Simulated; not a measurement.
# Timings for WSi4: PBE, CCSD(T) and more

WSi4 has 5 atoms, and is taken here as neutral and with spin multiplicity 1. A run at the CCSD(T)/def2-TZVPP level (224 basis functions) finished in 2.9 min, on 4 threads of an Arm Neoverse V2, building on an earlier run. Every run below took under five minutes.

Neighbour distances: W–Si 2.33 to 2.50 Å, Si–Si 2.25 to 2.37 Å. Single points, computed with an electronic-structure code. Settings: no search from other starts; core potential; started from an earlier run. Hardware for each run: 4 threads of an Arm Neoverse V2.

| Method | Basis | Energy (hartree) | Correlation energy (hartree) | HOMO–LUMO gap (eV) | Dipole (D) | Wall time | Notes |
| --- | --- | --- | --- | --- | --- | --- | --- |
| PBE-D4 | def2-TZVP (188 functions) | −1224.45799 | – | – | 1.96 | 2.9 s | also forces |
| r²SCAN-D4 | def2-TZVP (188 functions) | −1224.89402 | – | 0.26 | – | 6.0 s |  |
| B3LYP-D4 | def2-TZVP (188 functions) | −1225.05766 | – | 1.32 | – | 4.7 s |  |
| PBE0-D4 | def2-TZVP (188 functions) | −1224.47348 | – | 1.65 | – | 10 s |  |
| r²SCAN0-D4 | def2-TZVP (188 functions) | −1224.79824 | – | 1.90 | – | 17 s |  |
| CCSD(T) | def2-TZVPP (224 functions) | −1222.92018 | −0.99718 | – | – | 2.9 min | 20 frozen orbitals |

No ratio to PBE-D4/def2-TZVP is drawn for the higher levels, since the runs differ in settings. The T1 diagnostic reaches 0.059, so coupled cluster is less dependable here than usual.

The CCSD(T)/def2-TZVPP run was launched with `dft run in.yaml --threads 4 --pin off --events-out ev --progress --plain --max-ram 4787MiB`.

Times are wall-clock times, each measured once on a shared host, where other jobs can slow it. The program was a development build of December 2026, and later builds may differ in speed. Results belong to these settings; their convergence is not shown here.
